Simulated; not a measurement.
# Timings for AsSe: PBE, CCSD(T) and more

AsSe has 2 atoms, and is taken here as neutral and with spin multiplicity 6, which need not be its ground state. A run at the CCSD(T)/def2-QZVPP level (178 basis functions) needed 18 min, on 1 thread of an Arm Neoverse V2.

Neighbour distances: As–Se 2.39 Å. Single points, computed with an electronic-structure code. Settings: def2-QZVPP (178 functions). Each one ran with 1 thread of an Arm Neoverse V2.

| Method | Energy (hartree) | Correlation energy (hartree) | Wall time | Notes |
| --- | --- | --- | --- | --- |
| BLYP | −4637.40864 | – | 18 s | unrestricted |
| PBE | −4636.62669 | – | 16 s | unrestricted |
| B97M-V | −4636.45566 | – | 64 s | unrestricted |
| r²SCAN | −4637.29708 | – | 37 s | unrestricted |
| HF | −4634.00466 | – | 36 s | unrestricted |
| B3LYP | −4637.39200 | – | 16 s | unrestricted |
| PBE0 | −4636.76627 | – | 16 s | unrestricted |
| ωB97M-V | −4637.05679 | – | 77 s | unrestricted |
| B2PLYP | −4636.49186 | – | 28 s | 28 frozen orbitals; unrestricted |
| CCSD(T) | −4634.24965 | −0.25181 | 18 min | 28 frozen orbitals; restricted open-shell |

No ratio to PBE is drawn for the higher levels, because of different settings or searches for a lower state.

The CCSD(T) run was launched with `dft run in.yaml --threads 1 --pin off --events-out ev --progress --plain --max-ram 2393MiB`.

Each time is the wall time of a single run on a shared host, where other jobs can slow it. The program was a development build of December 2026, and later builds may differ in speed. Unless noted, its times include a search for a lower state from other starts. Results belong to these settings; their convergence is not shown here.
